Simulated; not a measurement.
# Ta2O5 at 8 levels of theory: results, times and hardware

Ta2O5 has 7 atoms, and is taken here with a charge of +1 and with spin multiplicity 2. A run at the CCSD(T)/def2-SVP level (134 basis functions) finished in 5.2 min, on 4 threads of an Arm Neoverse V1, building on an earlier run.

Neighbour distances: Ta–Ta 2.96 Å, Ta–O 1.72 to 2.02 Å. Single points, computed with an electronic-structure code. Settings: unrestricted; no search from other starts; core potential; started from an earlier run. Each run used 4 threads of an Arm Neoverse V1.

| Method | Basis | Energy (hartree) | Correlation energy (hartree) | Wall time | Notes |
| --- | --- | --- | --- | --- | --- |
| BLYP-D4 | def2-TZVP (235 functions) | −490.29007 | – | 6.5 s |  |
| PBE-D4 | def2-TZVP (235 functions) | −490.02605 | – | 7.0 s | also forces |
| r²SCAN-D4 | def2-TZVP (235 functions) | −490.20555 | – | 14 s |  |
| PBE0-D4 | def2-TZVP (235 functions) | −489.87284 | – | 13 s |  |
| r²SCANh-D4 | def2-TZVP (235 functions) | −490.11958 | – | 19 s |  |
| ωB97X-V | def2-TZVP (235 functions) | −490.08158 | – | 77 s |  |
| MP2 | def2-TZVP (235 functions) | −489.05991 | −1.84958 | 13 s | 5 frozen orbitals |
| CCSD(T) | def2-SVP (134 functions) | −488.20921 | −1.52079 | 5.2 min | 5 frozen orbitals |

No ratio to PBE-D4/def2-TZVP is drawn for the higher levels, since the runs differ in settings. ⟨S²⟩ of the unrestricted determinant reaches 1.03, against 0.75 for a pure spin state.

The CCSD(T)/def2-SVP run was launched with `dft run in.yaml --threads 4 --pin off --events-out ev --progress --plain --max-ram 4787MiB`.

Each time is the wall time of a single run on a shared host, where other jobs can slow it. The program was a development build of December 2026, and later builds may differ in speed. Results belong to these settings; their convergence is not shown here.
